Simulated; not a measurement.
# BGe2H4 at 2 levels of theory: results, times and hardware

BGe2H4 (SMILES [BH2][Ge]=[GeH2]) has 7 atoms, and is taken here as neutral and with spin multiplicity 2. A run at the r²SCAN-D4/def2-SVP level (98 basis functions) took 4.2 s, on 2 threads of an Arm Neoverse V2. Every run below took under ten seconds.

Neighbour distances: Ge–Ge 2.50 Å, B–Ge 2.04 Å, Ge–H 1.61 to 1.84 Å, B–H 1.17 to 1.18 Å. Single points, run with an electronic-structure code. Settings: unrestricted. Each run used 2 threads of an Arm Neoverse V2.
- r²SCAN-D4 (def2-SVP, 98 functions; no search from other starts): 4.2 s; energy −4180.59538 hartree
- HF (STO-3G, 45 functions): 0.79 s; energy −4130.03897 hartree

No cost ratio is given, since the runs differ in settings.

The r²SCAN-D4/def2-SVP run was launched with `dft run input.yaml --threads 2 --pin off --max-ram 4350MiB --events-out events.jsonl --progress --plain --runs-dir runs`.

Each time is the wall time of a single run on a host shared with other jobs, which makes it rough. The program was a development build of December 2026, and later builds may differ in speed. Unless noted, its times include a search for a lower state from other starts. Results belong to these settings; their convergence is not shown here.
